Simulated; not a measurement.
# How long does CCSD(T) take for C2H4Br?

C2H4Br has 7 atoms, and is taken here with a charge of −1 and with spin multiplicity 1. A run at the CCSD(T)/def2-TZVPPD level (199 basis functions) needed 2.1 min, on 2 threads of an Arm Neoverse V1.

Neighbour distances: C–Br 2.09 Å, C–C 1.52 Å, C–H 1.10 to 1.11 Å. Single points, computed with an electronic-structure code. Settings: def2-TZVPPD (199 functions). Each run used 2 threads of an Arm Neoverse V1.
- PBE-D4: 2.9 s; energy −2652.27835 hartree
- r²SCAN-D4: 6.0 s; energy −2652.70517 hartree
- B3LYP-D4: 4.5 s; energy −2652.81531 hartree
- PBE0-D4: 3.7 s; energy −2652.37571 hartree, HOMO–LUMO gap 3.41 eV
- ωB97M-V: 14 s; energy −2652.57950 hartree
- CCSD(T) (11 frozen orbitals): 2.1 min; energy −2651.14553 hartree, correlation energy −0.69678 hartree

On like hardware and at like settings, r²SCAN-D4 took about 2.1 times as long as PBE-D4, ωB97M-V about 4.9 times and CCSD(T) about 44 times. The highest filled level lies above zero in at least one run, where the extra charge is then held only by the finite basis.

The CCSD(T) run was launched with `dft run in.yaml --threads 2 --pin off --events-out ev --progress --plain --max-ram 4352MiB`.

Times are wall-clock times, each measured once on a host shared with other jobs, which makes it rough. The times of the program are those of a development build of December 2026. Unless noted, its times include a search for a lower state from other starts. The results hold for the settings shown, and need not be converged.
